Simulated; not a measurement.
C4HO: results and run times by method

C4HO (SMILES [C]#CC=C=O) has 6 atoms, and is taken here as neutral and with spin multiplicity 2. A run at the MP2/def2-TZVPP level (169 basis functions) needed 19 s, on 1 thread of an Arm Neoverse V1. Every run below took under a minute.

Neighbour distances: C–O 1.15 Å, C–C 1.29 to 1.39 Å, C–H 1.10 Å. Single points, computed with an electronic-structure code. Settings: unrestricted. Each run used 1 thread of an Arm Neoverse V1.

Method   Basis                       Energy (hartree)  Correlation energy (hartree)  Dipole (D)  Wall time  Notes
PBE0     def2-TZVPD (197 functions)  −227.86356        –                             5.11        20 s       also forces
MP2      def2-TZVPP (169 functions)  −227.59782        −0.77589                      –           19 s       5 frozen orbitals
CCSD(T)  def2-SVP (75 functions)     −227.24568        −0.69244                      –           21 s       5 frozen orbitals

No ratio to PBE0/def2-TZVPD is drawn for MP2/def2-TZVPP or CCSD(T)/def2-SVP, since the runs differ in settings.

Another geometry was used too. Neighbour distances: C–O 1.15 Å, C–C 1.22 to 1.41 Å, C–H 1.08 Å. Single point, computed with an electronic-structure code. Settings: def2-SVP (75 functions); unrestricted; no search from other starts. r²SCAN-D4 took 4.2 s on 1 thread of an Arm Neoverse V1. Result: energy −227.73734 hartree.

The MP2/def2-TZVPP run was launched with:
    dft run input.yaml --threads 1 --pin off --max-ram 2610MiB --events-out events.jsonl --progress --plain --runs-dir runs

Each time is the wall time of a single run on a shared host, where other jobs can slow it. The times of the program are those of a development build of December 2026. Unless noted, its times include a search for a lower state from other starts. Results belong to these settings; their convergence is not shown here.
